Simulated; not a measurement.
# How long does CCSD(T) take for CH5BClNSi?

CH5BClNSi has 10 atoms, and is taken here as neutral and with spin multiplicity 1. A run at the CCSD(T)/def2-TZVPP level (247 basis functions) needed 89 s, on 4 threads of an Arm Neoverse V2. Every run below took under five minutes.

Neighbour distances include: B–Cl 1.86 Å, Si–N 1.75 Å, C–N 1.16 Å, B–C 1.55 Å. Single points, run with an electronic-structure code. Each one ran with 4 threads of an Arm Neoverse V2.

| Method | Basis | Energy (hartree) | Correlation energy (hartree) | HOMO–LUMO gap (eV) | Dipole (D) | Wall time | Notes |
| --- | --- | --- | --- | --- | --- | --- | --- |
| BLYP-D4 | def2-TZVPP (247 functions) | −870.46980 | – | 3.47 | – | 1.8 s |  |
| revPBE-D4 | def2-TZVPP (247 functions) | −870.34527 | – | 3.51 | – | 1.5 s |  |
| B97M-V | def2-TZVPP (247 functions) | −870.31183 | – | 4.08 | – | 7.0 s |  |
| r²SCAN-D4 | def2-TZVPP (247 functions) | −870.37468 | – | 3.96 | 6.90 | 3.9 s | also forces |
| HF | aug-cc-pVTZ (353 functions) | −868.45914 | – | – | – | 2.5 s |  |
| HSE06-D4 | def2-TZVPP (247 functions) | −870.06048 | – | 4.95 | – | 2.4 s |  |
| PBE0-D4 | def2-TZVPP (247 functions) | −870.08224 | – | 5.73 | – | 2.2 s |  |
| r²SCAN0-D4 | def2-TZVPP (247 functions) | −870.35271 | – | 6.05 | – | 3.7 s |  |
| PBE-QIDH | def2-TZVPP (247 functions) | −869.88868 | – | – | – | 4.0 s | 13 frozen orbitals |
| MP2 | def2-QZVPP (461 functions) | −869.30319 | −0.82396 | – | – | 14 s | 13 frozen orbitals |
| RPA@PBE | def2-TZVPP (247 functions) | −869.69218 | −1.30516 | – | – | 4.0 s | 13 frozen orbitals |
| CCSD(T) | def2-TZVPP (247 functions) | −869.30438 | −0.85247 | – | – | 89 s | 13 frozen orbitals |

With matching settings and hardware, PBE-QIDH/def2-TZVPP took about 2.3 times as long as BLYP-D4/def2-TZVPP, RPA@PBE/def2-TZVPP about 2.3 times and CCSD(T)/def2-TZVPP about 51 times. No ratio to BLYP-D4/def2-TZVPP is drawn for r²SCAN-D4/def2-TZVPP or MP2/def2-QZVPP, since the runs differ in settings.

The CCSD(T)/def2-TZVPP run was launched with `dft run in.yaml --threads 4 --pin off --events-out ev --progress --plain --max-ram 10444MiB`.

Each time is the wall time of a single run on a shared host, where other jobs can slow it. The program was a development build of December 2026, and later builds may differ in speed. Unless noted, its times include a search for a lower state from other starts. Results belong to these settings; their convergence is not shown here.
